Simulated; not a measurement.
# The cost of calculations on SiH5O2

SiH5O2 has 8 atoms, and is taken here with a charge of −1 and with spin multiplicity 1. A run at the CCSD(T)/def2-TZVPPD level (213 basis functions) finished in 47 s, on 4 threads of an Arm Neoverse V1. Every run below took under a minute.

Neighbour distances: Si–O 1.72 Å, Si–H 1.53 to 1.58 Å, O–H 0.96 Å. Single points, run with an electronic-structure code. Each one ran with 4 threads of an Arm Neoverse V1.

| Method | Basis | Energy (hartree) | Correlation energy (hartree) | HOMO–LUMO gap (eV) | Wall time | Notes |
| --- | --- | --- | --- | --- | --- | --- |
| PBE-D4 | def2-TZVPPD (213 functions) | −442.79967 | – | – | 1.3 s |  |
| revPBE-D4 | def2-TZVPPD (213 functions) | −443.01458 | – | – | 1.3 s |  |
| B97M-V | def2-TZVPPD (213 functions) | −442.99456 | – | – | 4.8 s |  |
| r²SCAN-D4 | def2-TZVPPD (213 functions) | −443.01038 | – | – | 2.5 s |  |
| HF | STO-3G (24 functions) | −435.97392 | – | – | 0.10 s |  |
| HSE06-D4 | def2-TZVPPD (213 functions) | −442.81174 | – | – | 2.2 s |  |
| PBE0-D4 | def2-TZVPPD (213 functions) | −442.82602 | – | 5.33 | 1.9 s |  |
| ωB97M-V | def2-TZVPPD (213 functions) | −443.03425 | – | – | 6.0 s |  |
| B2PLYP | def2-TZVPPD (213 functions) | −442.89208 | – | – | 3.4 s | 7 frozen orbitals |
| MP2 | def2-QZVPPD (373 functions) | −442.43182 | −0.71588 | – | 10 s | 7 frozen orbitals |
| CCSD(T) | def2-TZVPPD (213 functions) | −442.41366 | −0.71376 | – | 47 s | 7 frozen orbitals |

With matching settings and hardware, ωB97M-V/def2-TZVPPD took about 4.6 times as long as PBE-D4/def2-TZVPPD, B2PLYP/def2-TZVPPD about 2.6 times and CCSD(T)/def2-TZVPPD about 36 times. No ratio to PBE-D4/def2-TZVPPD is drawn for MP2/def2-QZVPPD, since the runs differ in settings.

The CCSD(T)/def2-TZVPPD run was launched with `dft run in.yaml --threads 4 --pin off --events-out ev --progress --plain --max-ram 9574MiB`.

Each time is the wall time of a single run on a host shared with other jobs, which makes it rough. The program was a development build of December 2026, and later builds may differ in speed. Unless noted, its times include a search for a lower state from other starts. The results hold for the settings shown, and need not be converged.
